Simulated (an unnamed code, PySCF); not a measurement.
The cost of calculations on C5H8BCl

C5H8BCl (SMILES BC1C(Cl)C12CC2) has 15 atoms, and is taken here as neutral and with spin multiplicity 1. A TDDFT calculation at the PBE0/def2-SVPD level (211 basis functions) finished in 35 s in PySCF, on 1 thread of an Arm Neoverse V1.

Neighbour distances include: C–Cl 1.76 Å, C–C 1.46 to 1.54 Å, B–C 1.54 Å, C–H 1.08 to 1.09 Å. TDDFT calculations with polarisability, computed with PySCF 2.14.0 (with in-house routines). Settings: density fitting.

Method  Basis                      Lowest singlet excitation (eV)  HOMO–LUMO gap (eV)  Wall time  Hardware                                       Notes
LDA     cc-pVDZ (142 functions)    3.95                            3.82                11 s       1 thread, Intel Xeon 6975P-C (Granite Rapids)  6 singlets; Tamm–Dancoff
PBE0    def2-SVPD (211 functions)  5.07                            6.28                35 s       1 thread, Arm Neoverse V1                      6 singlets and 2 triplets; also fields on a grid

No cost ratio is given, since the runs differ in hardware and settings.

Neighbour distances include: C–Cl 1.76 Å, C–C 1.46 to 1.54 Å, B–C 1.54 Å, C–H 1.08 to 1.09 Å. Single point, run with the unnamed code. Settings: def2-SVP (142 functions); no search from other starts; r²SCAN-D4 on 4 threads of an Arm Neoverse V1. Result: energy −679.83135 hartree.

The r²SCAN-D4/def2-SVP run was launched with:
    dft run input.yaml --threads 4 --pin off --max-ram 7830MiB --events-out events.jsonl --progress --plain --runs-dir runs

Times are wall-clock times, each measured once on a host shared with other jobs, which makes it rough. The unnamed code was a development build of December 2026. Results belong to these settings; their convergence is not shown here.
